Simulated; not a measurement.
# InBNH5 at 6 levels of theory: results, times and hardware

InBNH5 (SMILES [BH2][InH][NH2]) has 8 atoms, and is taken here as neutral and with spin multiplicity 1. A run at the CCSD(T)/def2-TZVPP level (182 basis functions) took 60 s, on 2 threads of an Arm Neoverse V1. Every run below took under five minutes.

Neighbour distances include: In–N 2.01 Å, In–B 2.24 Å, In–H 1.72 Å, N–H 1.01 Å. Single points, computed with an electronic-structure code. Settings: def2-TZVPP (182 functions); core potential. Each one ran with 2 threads of an Arm Neoverse V1.
- PBE-D4: 2.0 s; energy −272.60909 hartree
- r²SCAN-D4: 3.8 s; energy −272.74319 hartree
- B3LYP-D4: 2.5 s; energy −272.81187 hartree
- PBE0-D4: 2.4 s; energy −272.62110 hartree, HOMO–LUMO gap 4.42 eV
- ωB97M-V: 9.0 s; energy −272.62508 hartree
- CCSD(T) (6 frozen orbitals): 60 s; energy −271.89891 hartree, correlation energy −0.65892 hartree

On like hardware and at like settings, r²SCAN-D4 took about 1.9 times as long as PBE-D4, ωB97M-V about 4.5 times and CCSD(T) about 30 times.

The CCSD(T) run was launched with `dft run in.yaml --threads 2 --pin off --events-out ev --progress --plain --max-ram 4352MiB`.

Times are wall-clock times, each measured once on a host shared with other jobs, which makes it rough. The times of the program are those of a development build of December 2026. Unless noted, its times include a search for a lower state from other starts. The results hold for the settings shown, and need not be converged.
